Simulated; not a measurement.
# RuF5 at 2 levels of theory: results, times and hardware

The system is a crystal of composition RuF5. A run at the r²SCAN level (12 atoms, 6×6×6 k mesh) finished in 8.0 min, on 1 thread of an Intel Xeon at 2.5 GHz (Skylake/Cascade Lake).

Cell: 12 atoms, space group Cmcm, edges of 6.432, 6.432 and 5.641 Å, angles of 90°, 90° and 82.9°, 19.30 Å³ per atom. Single points with populations, computed with an electronic-structure code. Settings: a 6×6×6 k mesh; spin-polarised. Hardware for each run: 1 thread of an Intel Xeon at 2.5 GHz (Skylake/Cascade Lake).
- PBE (plane waves to 420 eV with PAW; started from an earlier run; also analysis of states): 2.8 min; gap 0.57 eV, net moment 6.00 μB
- r²SCAN (plane waves to 500 eV with PAW; also forces and stress): 8.0 min; gap 1.34 eV, pressure −2.8 GPa, largest force 0.562 eV/Å, net moment 6.00 μB

No ratio is drawn from the two times, since the runs differ in settings. The forces show that the atoms are well away from equilibrium.

The r²SCAN run was launched with `dft run input.yaml --threads 1 --pin off --max-ram 2560MiB --backend cpu --events-out ev --progress --plain --runs-dir out`.

Each time is the wall time of a single run on a shared host, where other jobs can slow it. The program was a development build of December 2026, and later builds may differ in speed. With spin, its times can include a search for a lower state. Gaps are read on the k mesh, which can miss the band edges. Some runs may not have reached the lowest state. Results belong to these settings; their convergence is not shown here.
